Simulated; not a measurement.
CH4ClGaSi at 2 levels of theory: results, times and hardware

CH4ClGaSi has 8 atoms, and is taken here as neutral and with spin multiplicity 1. A run at the r²SCAN-D4/def2-SVP level (102 basis functions) took 2.1 s, on 2 threads of an Arm Neoverse V2. Every run below took under ten seconds.

Neighbour distances include: Ga–Cl 2.34 Å, Ga–Si 2.64 Å, Si–Cl 2.59 Å, Si–C 1.93 Å. Single points, run with an electronic-structure code. Each run used 2 threads of an Arm Neoverse V2.

Method     Basis                     Energy (hartree)  Wall time  Notes
r²SCAN-D4  def2-SVP (102 functions)  −2714.48358       2.1 s      no search from other starts
HF         STO-3G (45 functions)     −2680.77447       0.72 s

No cost ratio is given, since the runs differ in settings.

The r²SCAN-D4/def2-SVP run was launched with:
    dft run input.yaml --threads 2 --pin off --max-ram 4350MiB --events-out events.jsonl --progress --plain --runs-dir runs

Times are wall-clock times, each measured once on a host shared with other jobs, which makes it rough. The program was a development build of December 2026, and later builds may differ in speed. Unless noted, its times include a search for a lower state from other starts. Results belong to these settings; their convergence is not shown here.
